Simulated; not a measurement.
# Timings for B4Bi3P: PBE and r²SCAN

The system is a crystal of composition B4Bi3P. A run at the r²SCAN level (8 atoms, 6×6×6 k mesh) finished in 17 s, on 2 threads of an Arm Neoverse V1. Every run below took under a minute.

Cell: 8 atoms, space group P-43m, edges of 5.237 Å, angles of 90°, 17.95 Å³ per atom. Single points with forces, stress and bands on a path, computed with an electronic-structure code. Settings: a 6×6×6 k mesh; no spin polarisation. Each one ran with 2 threads of an Arm Neoverse V1.
- PBE (plane waves to 420 eV with PAW): 8.0 s; gap 0.61 eV, pressure 1.3 GPa, largest force 0.099 eV/Å
- r²SCAN (plane waves to 500 eV with PAW): 17 s; gap 0.75 eV, pressure 0.0 GPa, largest force 0.010 eV/Å

No ratio is drawn from the two times, since the runs differ in settings.

The r²SCAN run was launched with `dft run input.yaml --threads 2 --pin off --max-ram 3686MiB --backend cpu --events-out ev --progress --plain --runs-dir out`.

Times are wall-clock times, each measured once on a shared host, where other jobs can slow it. The times of the program are those of a development build of December 2026. Gaps are read on the k mesh, which can miss the band edges. The results hold for the settings shown, and need not be converged.
